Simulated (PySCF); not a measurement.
# How long does PBE0 take for C3H12OSi3?

C3H12OSi3 (SMILES [SiH3][SiH2]O[SiH2]C1CC1) has 19 atoms, and is taken here as neutral and with spin multiplicity 1. A TDDFT calculation at the PBE0/def2-SVPD level (251 basis functions) needed 60 s in PySCF, on 1 thread of an Arm Neoverse V1.

Neighbour distances include: Si–Si 2.30 Å, Si–O 1.62 to 1.63 Å, Si–C 1.88 Å, C–C 1.49 to 1.50 Å. TDDFT calculations with polarisability, computed with PySCF 2.14.0 (with in-house routines). Settings: density fitting. Each run used 1 thread of an Arm Neoverse V1.

| Method | Basis | Lowest singlet excitation (eV) | HOMO–LUMO gap (eV) | Wall time | Notes |
| --- | --- | --- | --- | --- | --- |
| BHandHLYP | pcseg-1 (170 functions) | 6.89 | 9.58 | 20 s | 1 singlet; Tamm–Dancoff; continuum solvent, dichloromethane |
| PBE0 | def2-SVPD (251 functions) | 6.20 | 7.40 | 60 s | 6 singlets and 2 triplets; also fields on a grid |

No cost ratio is given, since the runs differ in settings.

Each time is the wall time of a single run on a host shared with other jobs, which makes it rough. The results hold for the settings shown, and need not be converged.
